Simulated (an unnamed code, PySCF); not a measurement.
# Timings for C5H6Cl2O: LDA, PBE0 and more

C5H6Cl2O (SMILES ClC(Cl)C1C=CCO1) has 14 atoms, and is taken here as neutral and with spin multiplicity 1. An NMR calculation at the PBE0/pcSseg-1 level (180 basis functions) finished in 15 s in PySCF, on 1 thread of an AMD EPYC 9R45 (Zen 5).

Neighbour distances: C–Cl 1.77 Å, C–O 1.41 to 1.42 Å, C–C 1.32 to 1.54 Å, C–H 1.07 to 1.10 Å. NMR calculations, run with PySCF 2.14.0 (with in-house routines). Settings: pcSseg-1 (180 functions); density fitting.

| Method | Mean C shielding (ppm) | Mean H shielding (ppm) | HOMO–LUMO gap (eV) | Wall time | Hardware | Notes |
| --- | --- | --- | --- | --- | --- | --- |
| LDA | 68.8 | 25.24 | 4.81 | 14 s | 1 thread, Arm Neoverse V1 | continuum solvent, chloroform |
| PBE0 | 78.7 | 26.07 | 7.26 | 15 s | 1 thread, AMD EPYC 9R45 (Zen 5) | also fields on a grid |

No cost ratio is given, since the runs differ in hardware and settings.

Neighbour distances: C–Cl 1.77 Å, C–O 1.41 to 1.42 Å, C–C 1.32 to 1.54 Å, C–H 1.07 to 1.10 Å. Single point, computed with the unnamed code. Settings: def2-SVP (150 functions); no search from other starts. r²SCAN-D4 result: energy −1189.03273 hartree.

The r²SCAN-D4/def2-SVP run was launched with `dft run input.yaml --threads 4 --pin off --max-ram 7830MiB --events-out events.jsonl --progress --plain --runs-dir runs`.

Times are wall-clock times, each measured once on a host shared with other jobs, which makes it rough. Results belong to these settings; their convergence is not shown here.
